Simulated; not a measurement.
Timings for C2H5LiSi: PBE, CCSD(T) and more

C2H5LiSi has 9 atoms, and is taken here as neutral and with spin multiplicity 1. A run at the CCSD(T)/def2-TZVPP level (193 basis functions) took 41 s, on 2 threads of an Arm Neoverse V1.

Neighbour distances include: Si–C 1.86 Å, C–C 1.35 Å, Li–C 1.86 to 2.14 Å, Si–H 1.49 Å. Single points, run with an electronic-structure code. Settings: def2-TZVPP (193 functions). Each run used 2 threads of an Arm Neoverse V1.

Method     Energy (hartree)  Correlation energy (hartree)  HOMO–LUMO gap (eV)  Wall time  Notes
PBE-D4     −375.92613        –                             –                   2.1 s
r²SCAN-D4  −376.12713        –                             –                   4.7 s
B3LYP-D4   −376.25686        –                             –                   2.9 s
PBE0-D4    −375.96944        –                             4.43                2.9 s
ωB97M-V    −376.13450        –                             –                   11 s
CCSD(T)    −375.56869        −0.56031                      –                   41 s       7 frozen orbitals

At the same numerical settings on the same kind of machine, r²SCAN-D4 took about 2.2 times as long as PBE-D4, ωB97M-V about 4.9 times and CCSD(T) about 19 times.

The CCSD(T) run was launched with:
    dft run in.yaml --threads 2 --pin off --events-out ev --progress --plain --max-ram 4352MiB

Each time is the wall time of a single run on a shared host, where other jobs can slow it. The program was a development build of December 2026, and later builds may differ in speed. Unless noted, its times include a search for a lower state from other starts. The results hold for the settings shown, and need not be converged.
